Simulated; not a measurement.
# C6H10Si at 2 levels of theory: results, times and hardware

C6H10Si (SMILES C#CC1([SiH3])CCC1) has 17 atoms, and is taken here as neutral and with spin multiplicity 3, which need not be its ground state. A run at the PBE0/def2-SVPD level (224 basis functions) needed 2.4 min, on 2 threads of an Intel Xeon at 2.5 GHz (Skylake/Cascade Lake). Every run below took under five minutes.

Neighbour distances: Si–C 1.91 Å, C–C 1.22 to 1.57 Å, Si–H 1.49 to 1.50 Å, C–H 1.07 to 1.10 Å. Single point, run with an electronic-structure code. Settings: def2-SVPD (224 functions); unrestricted. PBE0 took 2.4 min on 2 threads of an Intel Xeon at 2.5 GHz (Skylake/Cascade Lake). Result: energy −523.19423 hartree.

Another geometry was used too. Neighbour distances: Si–C 1.91 Å, C–C 1.20 to 1.55 Å, Si–H 1.46 to 1.47 Å, C–H 1.05 to 1.09 Å. Single point, computed with an electronic-structure code. Settings: def2-SVP (152 functions); unrestricted; no search from other starts. r²SCAN-D4 took 84 s on 2 threads of an Intel Xeon at 2.5 GHz (Skylake/Cascade Lake). Result: energy −523.40666 hartree.

The PBE0/def2-SVPD run was launched with `dft run input.yaml --threads 2 --pin off --max-ram 5220MiB --events-out events.jsonl --progress --plain --runs-dir runs`.

Each time is the wall time of a single run on a host shared with other jobs, which makes it rough. The times of the program are those of a development build of December 2026. Unless noted, its times include a search for a lower state from other starts. The results hold for the settings shown, and need not be converged.
